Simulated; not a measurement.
C5H13Ga at 8 levels of theory: results, times and hardware

C5H13Ga has 19 atoms, and is taken here as neutral and with spin multiplicity 1. A run at the RPA@PBE/def2-TZVP level (281 basis functions) finished in 9.0 s, on 4 threads of an Arm Neoverse V2, building on an earlier run. Every run below took under a minute.

Neighbour distances: Ga–C 1.98 to 2.00 Å, C–C 1.53 Å, C–H 1.10 to 1.11 Å. Single points, computed with an electronic-structure code. Settings: def2-TZVP (281 functions); no search from other starts; started from an earlier run. Each run used 4 threads of an Arm Neoverse V2.

Method        Energy (hartree)  Correlation energy (hartree)  HOMO–LUMO gap (eV)  Dipole (D)  Wall time  Notes
PBE-D4        −2122.71279       –                             4.16                0.18        4.1 s      also forces
B97M-V        −2122.91475       –                             4.50                –           16 s
r²SCAN-D4     −2123.14755       –                             4.63                –           7.0 s
HF            −2120.21948       –                             11.79               –           3.6 s
CAM-B3LYP-D4  −2123.29136       –                             8.34                –           6.5 s
PBE0-D4       −2122.79231       –                             6.14                –           6.5 s
MP2           −2121.31453       −1.09503                      –                   –           5.5 s      14 frozen orbitals
RPA@PBE       −2121.96078       −1.81423                      –                   –           9.0 s      14 frozen orbitals

No ratio to PBE-D4 is drawn for the higher levels, since the runs differ in settings.

The RPA@PBE run was launched with:
    dft run in.yaml --threads 4 --pin off --events-out ev --progress --plain --max-ram 4787MiB

Each time is the wall time of a single run on a host shared with other jobs, which makes it rough. The times of the program are those of a development build of December 2026. The results hold for the settings shown, and need not be converged.
